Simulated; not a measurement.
# Al3P3: results and run times by method

The system is an interface cell of composition Al3P3. A run at the HSE06 level (6 atoms, 4×4×2 k mesh) finished in 19 s, on one NVIDIA H100 GPU and 2 threads of an AMD EPYC 7R13 (Zen 3). Every run below took under a minute.

Cell: 6 atoms, edges of 3.846, 3.846 and 9.503 Å, angles of 90°, 90° and 120°. Single points with forces, populations and analysis of states, computed with an electronic-structure code. Settings: a 4×4×2 k mesh; no spin polarisation. Each one ran with one NVIDIA H100 GPU and 2 threads of an AMD EPYC 7R13 (Zen 3).

| Method | Basis | Gap (eV) | Largest force (eV/Å) | Wall time |
| --- | --- | --- | --- | --- |
| r²SCAN | PAW, 500 eV | 1.86 | 0.013 | 7.8 s |
| HSE06 | PAW, 420 eV | 2.24 | 0.013 | 19 s |

No ratio is drawn from the two times, since the runs differ in settings.

The HSE06 run was launched with `dft run in.yaml --threads 2 --pin off --max-ram 20900MiB --runs-dir r --events-out ev --progress --plain --backend cuda --devices 0, --max-vram 18GiB`.

Each time is the wall time of a single run on a shared host, where other jobs can slow it. Other jobs may have used the GPU too. The times of the program are those of a development build of December 2026. Gaps lie between the cell's highest filled and lowest empty level on the k mesh. The results hold for the settings shown, and need not be converged.
